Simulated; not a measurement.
# Timings for CH4NNaO: HF and r²SCAN

CH4NNaO (SMILES OC=[NH+][NaH-]) has 8 atoms, and is taken here as neutral and with spin multiplicity 1. A run at the r²SCAN-D4/def2-SVP level (77 basis functions) needed 2.3 s, on 1 thread of an Arm Neoverse V1. Every run below took under ten seconds.

Neighbour distances include: Na–N 2.42 Å, C–O 1.33 Å, C–N 1.25 Å, Na–H 1.59 Å. Single points, computed with an electronic-structure code. Hardware for each run: 1 thread of an Arm Neoverse V1.

| Method | Basis | Energy (hartree) | Wall time | Notes |
| --- | --- | --- | --- | --- |
| r²SCAN-D4 | def2-SVP (77 functions) | −332.41163 | 2.3 s | no search from other starts |
| HF | STO-3G (28 functions) | −327.01188 | 0.14 s |  |

No cost ratio is given, since the runs differ in settings.

The r²SCAN-D4/def2-SVP run was launched with `dft run input.yaml --threads 1 --pin off --max-ram 2610MiB --events-out events.jsonl --progress --plain --runs-dir runs`.

Each time is the wall time of a single run on a host shared with other jobs, which makes it rough. The times of the program are those of a development build of December 2026. Unless noted, its times include a search for a lower state from other starts. The results hold for the settings shown, and need not be converged.
